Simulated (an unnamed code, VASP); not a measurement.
# The cost of calculations on SrCd2Sb2

The system is a crystal of composition SrCd2Sb2. A run at the r²SCAN level (5 atoms, 8×8×8 k mesh) took 7.7 min in VASP, with 1 MPI rank on an Intel Xeon Platinum 8488C (Sapphire Rapids).

Starting cell: 5 atoms, space group I4/mmm, edges of 8.056 Å, angles of 147.5°, 147.5° and 46.6°, 30.10 Å³ per atom. Relaxation of cell and atoms, run with the unnamed code. Settings: plane waves to 420 eV with PAW; a 12×12×12 k mesh; no spin polarisation; PBE. Result: relaxed volume 30.17 Å³/atom, no gap.

Another cell: 5 atoms, space group I4/mmm, edges of 4.895, 4.895 and 7.138 Å, angles of 69.9°, 69.9° and 90°, 29.91 Å³ per atom. Single point with forces, stress and fields on a grid, computed with VASP 6.6.1. Settings: plane waves to 520 eV with PAW (Cd, Sb, Sr_sv); an 8×8×8 k mesh; no spin polarisation. r²SCAN took 7.7 min with 1 MPI rank on an Intel Xeon Platinum 8488C (Sapphire Rapids). Result: no gap, pressure 1.0 GPa, largest force 1.907 eV/Å.

The forces show that the atoms are well away from equilibrium. The time of r²SCAN includes a first step with PBE, which took 1.8 min.

Each step of the r²SCAN run was launched with `mpirun -np 1 vasp_std > vasp.out`.

Each time is the wall time of a single run on a host shared with other jobs, which makes it rough. The unnamed code was a development build of December 2026. The results hold for the settings shown, and need not be converged.
